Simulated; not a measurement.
# Timings for C7H8Cl2Pt: PBE, PBE0 and more

C7H8Cl2Pt has 18 atoms, and is taken here with a charge of −1 and with spin multiplicity 2. A run at the PBE0-D4/def2-TZVP level (379 basis functions) took 2.0 min, on 4 threads of an Intel Xeon 6975P-C (Granite Rapids). Every run below took under five minutes.

Neighbour distances: Pt–Cl 2.32 Å, Pt–C 2.16 Å, C–C 1.42 to 1.55 Å, C–H 1.10 to 1.11 Å. Single points, computed with an electronic-structure code. Settings: def2-TZVP (379 functions); unrestricted; no search from other starts; core potential. Each one ran with 4 threads of an Intel Xeon 6975P-C (Granite Rapids).
- PBE-D4 (started from an earlier run): 15 s; energy −1310.86184 hartree
- r²SCAN-D4 (started from an earlier run): 50 s; energy −1311.36438 hartree
- PBE0-D4: 2.0 min; energy −1310.90363 hartree

No ratio to PBE-D4 is drawn for r²SCAN-D4 or PBE0-D4, because of different settings or a start from an earlier run. The highest filled level lies above zero in at least one run, where the extra charge is then held only by the finite basis.

The PBE0-D4 run was launched with `dft run in.yaml --threads 4 --pin off --events-out ev --progress --plain --max-ram 9574MiB`.

Each time is the wall time of a single run on a host shared with other jobs, which makes it rough. The program was a development build of December 2026, and later builds may differ in speed. Results belong to these settings; their convergence is not shown here.
